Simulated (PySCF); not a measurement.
# C6H14OSi: results and run times by method

C6H14OSi (SMILES CC(C)OC1C[SiH2]C1) has 22 atoms, and is taken here as neutral and with spin multiplicity 1. An NMR calculation at the PBE0/pcSseg-1 level (213 basis functions) took 67 s in PySCF, on 1 thread of an Arm Neoverse N1. Every run below took under five minutes.

Neighbour distances include: Si–C 1.90 Å, C–O 1.40 to 1.41 Å, C–C 1.52 to 1.55 Å, Si–H 1.49 Å. NMR calculations, run with PySCF 2.14.0 (with in-house routines). Settings: pcSseg-1 (213 functions); density fitting. Hardware for each run: 1 thread of an Arm Neoverse N1.
- PBE0 (continuum solvent, water): 67 s; mean C shielding 143.3 ppm, mean H shielding 29.21 ppm, HOMO–LUMO gap 7.90 eV
- mPW1PW91: 64 s; mean C shielding 141.9 ppm, mean H shielding 29.33 ppm, HOMO–LUMO gap 7.87 eV

No ratio is drawn from the two times, since the runs differ in settings.

Each time is the wall time of a single run on a shared host, where other jobs can slow it. Results belong to these settings; their convergence is not shown here.
